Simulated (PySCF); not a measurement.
# TlH3S3: results and run times by method

TlH3S3 has 7 atoms, and is taken here as neutral and with spin multiplicity 1. A run at the ωB97X level (95 basis functions) took 4.7 s in PySCF, on 2 threads of an Intel Xeon 6975P-C (Granite Rapids), building on an earlier run. Every run below took under ten seconds.

Neighbour distances: Tl–S 2.48 Å, S–H 1.35 Å. Single points with forces, computed with PySCF 2.14.0. Settings: Tl def2-SVP with ECP60, S def2-SVP, H def2-SVP (95 functions); density fitting; started from an earlier run. Hardware for each run: 2 threads of an Intel Xeon 6975P-C (Granite Rapids).

| Method | Energy (hartree) | HOMO–LUMO gap (eV) | Wall time |
| --- | --- | --- | --- |
| BP86 | −1368.85287 | 2.70 | 4.4 s |
| revPBE | −1368.43745 | 2.76 | 4.2 s |
| M06-L | −1368.69897 | 3.09 | 5.8 s |
| ωB97X | −1368.59856 | 9.03 | 4.7 s |

No ratio to BP86 is drawn for M06-L or ωB97X, because of a start from an earlier run.

The ωB97X run was launched with `OMP_NUM_THREADS=2 python run.py`.

Each time is the wall time of a single run on a shared host, where other jobs can slow it. Results belong to these settings; their convergence is not shown here.
